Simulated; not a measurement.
# The cost of calculations on CH4AlBS

CH4AlBS has 8 atoms, and is taken here as neutral and with spin multiplicity 1. A run at the CCSD(T)/def2-TZVPP level (202 basis functions) needed 47 s, on 2 threads of an Arm Neoverse V2.

Neighbour distances include: Al–S 2.14 Å, C–S 1.83 Å, Al–C 2.08 Å, Al–B 2.14 Å. Single points, run with an electronic-structure code. Settings: def2-TZVPP (202 functions). Each run used 2 threads of an Arm Neoverse V2.
- PBE-D4: 2.4 s; energy −705.62784 hartree
- r²SCAN-D4: 5.5 s; energy −705.93363 hartree
- B3LYP-D4: 2.8 s; energy −706.08092 hartree
- PBE0-D4: 3.2 s; energy −705.69325 hartree, HOMO–LUMO gap 5.20 eV
- ωB97M-V: 10 s; energy −705.95159 hartree
- CCSD(T) (12 frozen orbitals): 47 s; energy −704.95497 hartree, correlation energy −0.59607 hartree

On like hardware and at like settings, r²SCAN-D4 took about 2.3 times as long as PBE-D4, ωB97M-V about 4.2 times and CCSD(T) about 20 times.

The CCSD(T) run was launched with `dft run in.yaml --threads 2 --pin off --events-out ev --progress --plain --max-ram 4352MiB`.

Times are wall-clock times, each measured once on a host shared with other jobs, which makes it rough. The program was a development build of December 2026, and later builds may differ in speed. Unless noted, its times include a search for a lower state from other starts. The results hold for the settings shown, and need not be converged.
